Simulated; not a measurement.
# The cost of calculations on C2H5BeBr

C2H5BeBr has 9 atoms, and is taken here as neutral and with spin multiplicity 1. A run at the r²SCAN-D4/def2-SVP level (94 basis functions) took 1.4 s, on 2 threads of an Arm Neoverse V2.

Neighbour distances include: C–C 1.20 Å, Be–C 2.10 to 2.11 Å, Br–H 1.40 Å, C–H 1.05 Å. No bond of normal length joins C2H4Be and HBr, which come within 3.23 Å. Single points, run with an electronic-structure code. Each one ran with 2 threads of an Arm Neoverse V2.

| Method | Basis | Energy (hartree) | Wall time | Notes |
| --- | --- | --- | --- | --- |
| r²SCAN-D4 | def2-SVP (94 functions) | −2667.53861 | 1.4 s | no search from other starts |
| HF | STO-3G (38 functions) | −2636.66482 | 0.14 s |  |

No cost ratio is given, since the runs differ in settings.

The r²SCAN-D4/def2-SVP run was launched with `dft run input.yaml --threads 2 --pin off --max-ram 4350MiB --events-out events.jsonl --progress --plain --runs-dir runs`.

Each time is the wall time of a single run on a host shared with other jobs, which makes it rough. The times of the program are those of a development build of December 2026. Unless noted, its times include a search for a lower state from other starts. The results hold for the settings shown, and need not be converged.
